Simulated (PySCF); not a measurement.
C2H9PSn at 5 levels of theory: results, times and hardware

C2H9PSn (SMILES C[P](C)[SnH3]) has 13 atoms, and is taken here as neutral and with spin multiplicity 1. A run at the MP2/def2-SVP level (117 basis functions) needed 60 s in PySCF, on 1 thread of an Intel Xeon at 2.7 GHz. Every run below took under five minutes.

Neighbour distances: Sn–P 2.52 Å, C–P 1.84 Å, Sn–H 1.68 to 1.70 Å, C–H 1.09 Å. Single points with forces, run with PySCF 2.14.0. Settings: def2-SVP (117 functions); core potential. Each run used 1 thread of an Intel Xeon at 2.7 GHz.

Method  Energy (hartree)  Correlation energy (hartree)  HOMO–LUMO gap (eV)  Dipole (D)  Wall time  Notes
BP86    −637.23790        –                             4.46                1.79        1.7 min
SVWN5   −634.69540        –                             4.32                1.76        60 s
HF      −634.86902        –                             11.93               1.76        31 s
PBE0    −636.86128        –                             6.34                1.74        1.7 min
MP2     −635.40340        −0.53439                      –                   –           60 s       11 frozen orbitals

With matching settings and hardware, PBE0 took about as long as BP86, and MP2 about 0.57 times as long. A ratio under one can come from fewer iterations or a quieter host.

The MP2 run was launched with:
    OMP_NUM_THREADS=1 python job.py

Times are wall-clock times, each measured once on a host shared with other jobs, which makes it rough. Results belong to these settings; their convergence is not shown here.
